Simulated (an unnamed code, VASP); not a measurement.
# C215: results and run times by method

The system is a supercell of composition C215. A relaxation of the atoms at the r²SCAN level (215 atoms, 1×1×1 k mesh) took 2.4 min in the unnamed code, on 4 threads of an AMD EPYC 9R45 (Zen 5).

Starting cell: 215 atoms, edges of 10.681 Å, angles of 90°, 5.67 Å³ per atom. Relaxation of the atoms, computed with the unnamed code. Settings: plane waves to 500 eV with PAW; a 1×1×1 k mesh; no spin polarisation. r²SCAN took 2.4 min on 4 threads of an AMD EPYC 9R45 (Zen 5). Result: no gap.

Another structure of this composition: 215 atoms, edges of 10.595 Å, angles of 90°, 5.53 Å³ per atom. Single point with forces and stress, run with VASP 6.6.1. Settings: plane waves to 520 eV with PAW (C); a 1×1×1 k mesh; no spin polarisation; LDA. Result: no gap, pressure 1.9 GPa, largest force 0.046 eV/Å.

A busy host probably lengthened the run of LDA.

The r²SCAN run was launched with `dft run input.yaml --threads 4 --pin off --max-ram 14336MiB --backend cpu --events-out ev --progress --plain --runs-dir out`.

Times are wall-clock times, each measured once on a host shared with other jobs, which makes it rough. The unnamed code was a development build of December 2026, and later builds may differ in speed. The 1×1×1 mesh is coarse, and a denser one would cost more. The results hold for the settings shown, and need not be converged.
